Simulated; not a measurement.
# The cost of calculations on Ga9Sb9H24

Ga9Sb9H24 has 42 atoms, and is taken here with a charge of −1 and with spin multiplicity 2. A run at the PBE0-D4/def2-SVP level (642 basis functions) took 20 s, on one NVIDIA H100 GPU and 4 threads of an AMD EPYC 7R13 (Zen 3). Every run below took under a minute.

Neighbour distances: Ga–Sb 2.65 to 2.73 Å, Sb–H 1.70 Å, Ga–H 1.56 to 1.57 Å. Single points, computed with an electronic-structure code. Settings: def2-SVP (642 functions); unrestricted; no search from other starts; density fitting; core potential. Each one ran with one NVIDIA H100 GPU and 4 threads of an AMD EPYC 7R13 (Zen 3).
- PBE-D4 (started from an earlier run): 11 s; energy −19495.93169 hartree
- PBE0-D4: 20 s; energy −19496.43772 hartree

No ratio is drawn from the two times, since the runs differ in settings. The highest filled level lies above zero in at least one run, where the extra charge is then held only by the finite basis.

The PBE0-D4 run was launched with `dft run in.yaml --threads 4 --pin off --events-out ev --progress --plain --max-ram 66560MiB --backend cuda --devices 0, --max-vram 37GiB`.

Times are wall-clock times, each measured once on a host shared with other jobs, which makes it rough. Other jobs may have used the GPU too. The times of the program are those of a development build of December 2026. Results belong to these settings; their convergence is not shown here.
